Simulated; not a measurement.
# The cost of calculations on C6H8N2

C6H8N2 (SMILES N#CCCCCC#N) has 16 atoms, and is taken here as neutral and with spin multiplicity 3, which need not be its ground state. A run at the PBE-QIDH/6-31G level (88 basis functions) finished in 37 s, on 2 threads of an AMD EPYC 7R13 (Zen 3).

Neighbour distances: C–N 1.15 Å, C–C 1.45 to 1.53 Å, C–H 1.09 Å. Single points, run with an electronic-structure code. Settings: unrestricted. Each one ran with 2 threads of an AMD EPYC 7R13 (Zen 3).
- B3LYP (STO-3G, 48 functions): 23 s; energy −338.34664 hartree
- PBE-QIDH (6-31G, 88 functions; 8 frozen orbitals; also forces): 37 s; energy −341.86289 hartree

No cost ratio is given, since the runs differ in settings.

The PBE-QIDH/6-31G run was launched with `dft run in.yaml --threads 2 --pin off --events-out ev --progress --plain --max-ram 32768MiB --backend cpu`.

Times are wall-clock times, each measured once on a host shared with other jobs, which makes it rough. The times of the program are those of a development build of December 2026. Unless noted, its times include a search for a lower state from other starts. The results hold for the settings shown, and need not be converged.
